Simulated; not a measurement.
# PbO2: results and run times by method

The system is a crystal of composition PbO2. A relaxation of the atoms at the r²SCAN level (12 atoms, 7×6×6 k mesh) finished in 7.4 min, on 1 thread of an Arm Neoverse V2.

Starting cell: 12 atoms, space group Pbcn, edges of 4.947, 5.951 and 5.497 Å, angles of 90°, 13.49 Å³ per atom. Relaxations of the atoms, run with an electronic-structure code. Further output: populations and field gradients. Settings: a 7×6×6 k mesh; no spin polarisation.
- PBE (plane waves to 420 eV with PAW): 3.1 min on 1 thread of an Intel Xeon Platinum 8259CL (Cascade Lake); gap 0.03 eV
- r²SCAN (plane waves to 500 eV with PAW; also fields on a grid): 7.4 min on 1 thread of an Arm Neoverse V2; gap 0.06 eV

No cost ratio is given, since the runs differ in hardware and settings.

The r²SCAN run was launched with `dft run input.yaml --threads 1 --pin off --max-ram 3072MiB --backend cpu --events-out ev --progress --plain --runs-dir out`.

Each time is the wall time of a single run on a shared host, where other jobs can slow it. The program was a development build of December 2026, and later builds may differ in speed. Gaps are read on the k mesh, which can miss the band edges. The results hold for the settings shown, and need not be converged.
